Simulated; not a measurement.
# AlSi2ClF at 4 levels of theory: results, times and hardware

AlSi2ClF (SMILES [F][Al]1[Si+]=[Si]1Cl) has 5 atoms, and is taken here with a charge of +1 and with spin multiplicity 1. A run at the CCSD(T)/def2-SVP level (86 basis functions) finished in 11 s, on 1 thread of an AMD EPYC 7R43 (Zen 3). Every run below took under a minute.

Neighbour distances: Si–Cl 2.00 Å, Si–Si 2.14 Å, Al–Si 2.34 to 2.58 Å, Al–F 1.63 Å. Single points, run with an electronic-structure code. Hardware for each run: 1 thread of an AMD EPYC 7R43 (Zen 3).
- PBE0 (def2-TZVPD, 215 functions; also forces): 21 s; energy −1380.73289 hartree, HOMO–LUMO gap 3.12 eV
- MP2 (def2-TZVPP, 199 functions; 21 frozen orbitals): 13 s; energy −1379.30379 hartree, correlation energy −0.70990 hartree
- CCSD(T) (def2-SVP, 86 functions; 21 frozen orbitals): 11 s; energy −1378.60722 hartree, correlation energy −0.59633 hartree

No ratio to PBE0/def2-TZVPD is drawn for MP2/def2-TZVPP or CCSD(T)/def2-SVP, since the runs differ in settings.

Another geometry was used too. Neighbour distances: Si–Cl 1.98 Å, Si–Si 2.26 Å, Al–Si 2.42 to 2.55 Å, Al–F 1.65 Å. Single point, computed with an electronic-structure code. Settings: def2-SVP (86 functions); no search from other starts. r²SCAN-D4 took 2.8 s on 1 thread of an AMD EPYC 7R43 (Zen 3). Result: energy −1380.60654 hartree, HOMO–LUMO gap 1.40 eV.

The CCSD(T)/def2-SVP run was launched with `dft run input.yaml --threads 1 --pin off --max-ram 2610MiB --events-out events.jsonl --progress --plain --runs-dir runs`.

Each time is the wall time of a single run on a shared host, where other jobs can slow it. The program was a development build of December 2026, and later builds may differ in speed. Unless noted, its times include a search for a lower state from other starts. The results hold for the settings shown, and need not be converged.
